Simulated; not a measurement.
# How long does r²SCAN take for Na3Hg2?

The system is a crystal of composition Na3Hg2. A relaxation of cell and atoms at the r²SCAN level (20 atoms, 4×4×4 k mesh) took 5.2 min, on 4 threads of an Intel Xeon at 2.5 GHz (Skylake/Cascade Lake).

Starting cell: 20 atoms, space group P4_2/mnm, edges of 8.378, 8.378 and 7.776 Å, angles of 90°, 27.29 Å³ per atom. Relaxations of cell and atoms, run with an electronic-structure code. Settings: no spin polarisation.

| Method | Basis | k mesh | Relaxed volume (Å³/atom) | Gap (eV) | Wall time | Hardware |
| --- | --- | --- | --- | --- | --- | --- |
| PBE | PAW, 420 eV | 6×6×6 | 28.88 | none | 12 min | 1 thread, Intel Xeon Platinum 8488C (Sapphire Rapids) |
| r²SCAN | PAW, 500 eV | 4×4×4 | 27.34 | none | 5.2 min | 4 threads, Intel Xeon at 2.5 GHz (Skylake/Cascade Lake) |

No ratio is drawn from the two times, since the runs differ in hardware and settings.

The r²SCAN run was launched with `dft run input.yaml --threads 4 --pin off --max-ram 8192MiB --backend cpu --events-out ev --progress --plain --runs-dir out`.

Each time is the wall time of a single run on a host shared with other jobs, which makes it rough. The program was a development build of December 2026, and later builds may differ in speed. The results hold for the settings shown, and need not be converged.
